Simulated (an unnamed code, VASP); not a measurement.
# Na2ZnF4 at 2 levels of theory: results, times and hardware

The system is a crystal of composition Na2ZnF4. A relaxation of cell and atoms at the r²SCAN+rVV10 level (7 atoms, 6×6×6 k mesh) finished in 2.5 min in the unnamed code, on 4 threads of an Arm Neoverse V1.

Starting cell: 7 atoms, space group I-42m, edges of 5.779 Å, angles of 123.5°, 123.5° and 84°, 18.34 Å³ per atom. Relaxation of cell and atoms, computed with the unnamed code. Settings: plane waves to 500 eV with PAW; a 6×6×6 k mesh; no spin polarisation. r²SCAN+rVV10 took 2.5 min on 4 threads of an Arm Neoverse V1. Result: relaxed volume 15.31 Å³/atom, gap 5.05 eV.

The cell is the same as at the start above. Single point with forces and stress, run with VASP 6.6.1. Settings: plane waves to 600 eV with PAW (F, Na_pv, Zn); a 6×6×6 k mesh; no spin polarisation; PBEsol with 1 MPI rank on an Intel Xeon. Result: gap 4.73 eV, pressure 0.1 GPa, largest force 0.095 eV/Å.

The r²SCAN+rVV10 run was launched with `dft run input.yaml --threads 4 --pin off --max-ram 4608MiB --backend cpu --events-out ev --progress --plain --runs-dir out`.

Each time is the wall time of a single run on a host shared with other jobs, which makes it rough. The unnamed code was a development build of December 2026, and later builds may differ in speed. Gaps are read on the k mesh, which can miss the band edges. Results belong to these settings; their convergence is not shown here.
